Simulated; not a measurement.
C5H5BF3N: results and run times by method

C5H5BF3N (SMILES Bc1[nH]ccc1C(F)(F)F) has 15 atoms, and is taken here as neutral and with spin multiplicity 1. A run at the CCSD(T)/def2-SVP level (165 basis functions) took 4.1 min, on 2 threads of an Intel Xeon at 2.5 GHz (Skylake/Cascade Lake).

Neighbour distances include: C–F 1.35 Å, C–N 1.35 to 1.39 Å, C–C 1.39 to 1.50 Å, B–C 1.52 Å. Single points, run with an electronic-structure code. Each run used 2 threads of an Intel Xeon at 2.5 GHz (Skylake/Cascade Lake).

Method   Basis                       Energy (hartree)  Correlation energy (hartree)  Wall time  Notes
MP2      def2-TZVPP (380 functions)  −571.76077        −1.83169                      63 s       10 frozen orbitals
CCSD(T)  def2-SVP (165 functions)    −570.79528        −1.53730                      4.1 min    10 frozen orbitals

No ratio is drawn from the two times, since the runs differ in settings.

Another geometry was used too. Neighbour distances include: C–F 1.34 to 1.35 Å, C–N 1.34 to 1.37 Å, C–C 1.38 to 1.49 Å, B–C 1.52 Å. Single point, run with an electronic-structure code. Settings: def2-SVP (165 functions); no search from other starts. r²SCAN-D4 took 7.5 s on 2 threads of an Intel Xeon at 2.5 GHz (Skylake/Cascade Lake). Result: energy −571.96342 hartree, HOMO–LUMO gap 3.87 eV.

The CCSD(T)/def2-SVP run was launched with:
    dft run input.yaml --threads 2 --pin off --max-ram 5220MiB --events-out events.jsonl --progress --plain --runs-dir runs

Times are wall-clock times, each measured once on a shared host, where other jobs can slow it. The times of the program are those of a development build of December 2026. Unless noted, its times include a search for a lower state from other starts. Results belong to these settings; their convergence is not shown here.
